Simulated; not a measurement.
# How long does PBE0 take for Si9H15?

Si9H15 has 24 atoms, and is taken here with a charge of +1 and with spin multiplicity 1. A run at the PBE0-D4/def2-TZVP level (423 basis functions) finished in 31 s, on 4 threads of an Arm Neoverse V1. Every run below took under a minute.

Neighbour distances: Si–Si 2.34 to 2.37 Å, Si–H 1.49 to 1.50 Å. Single points, computed with an electronic-structure code. Settings: def2-TZVP (423 functions); no search from other starts. Each one ran with 4 threads of an Arm Neoverse V1.

| Method | Energy (hartree) | HOMO–LUMO gap (eV) | Wall time | Notes |
| --- | --- | --- | --- | --- |
| BLYP-D4 | −2614.27895 | 0.78 | 13 s | started from an earlier run |
| PBE-D4 | −2612.95230 | 0.79 | 13 s | started from an earlier run |
| PBE0-D4 | −2613.20680 | 2.13 | 31 s |  |

No ratio to PBE-D4 is drawn for PBE0-D4, since the runs differ in settings.

The PBE0-D4 run was launched with `dft run in.yaml --threads 4 --pin off --events-out ev --progress --plain --max-ram 6963MiB`.

Times are wall-clock times, each measured once on a host shared with other jobs, which makes it rough. The program was a development build of December 2026, and later builds may differ in speed. Results belong to these settings; their convergence is not shown here.
